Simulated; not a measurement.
# Al33P32 at 2 levels of theory: results, times and hardware

The system is a supercell of composition Al33P32 with a charge of +2 per cell. A run at the HSE06 level (65 atoms, 1×1×1 shifted k mesh) needed 20 s, on one NVIDIA GB200 GPU and 8 threads of an Arm Neoverse V2.

Cell: 65 atoms, edges of 10.940 Å, angles of 90°, 20.14 Å³ per atom. Single point with forces, populations and analysis of states, run with an electronic-structure code. Settings: plane waves to 420 eV with PAW; a 1×1×1 shifted k mesh; spin-polarised; symmetry off. HSE06 took 20 s on one NVIDIA GB200 GPU and 8 threads of an Arm Neoverse V2. Result: largest force 0.120 eV/Å.

At one k point in this cell, the results of HSE06 may be off.

Starting cell: 65 atoms, edges of 10.940 Å, angles of 90°, 20.14 Å³ per atom. Its atoms' positions may differ from those above. Relaxation of the atoms, run with an electronic-structure code. Further output: populations. Settings: plane waves to 420 eV with PAW; a 1×1×1 shifted k mesh; spin-polarised; symmetry off. PBEsol took 4.8 s on one NVIDIA GB200 GPU and 8 threads of an Arm Neoverse V2. Result: gap 0.16 eV, net moment 1.00 μB.

The HSE06 run was launched with `dft run in.yaml --threads 8 --pin off --max-ram 118750MiB --runs-dir r --events-out ev --progress --plain --backend cuda --devices 0, --max-vram 170GiB`.

Each time is the wall time of a single run on a shared host, where other jobs can slow it. Other jobs may have used the GPU too. The times of the program are those of a development build of December 2026. With spin, its times can include a search for a lower state. Gaps lie between the cell's highest filled and lowest empty level on the k mesh. Results belong to these settings; their convergence is not shown here.
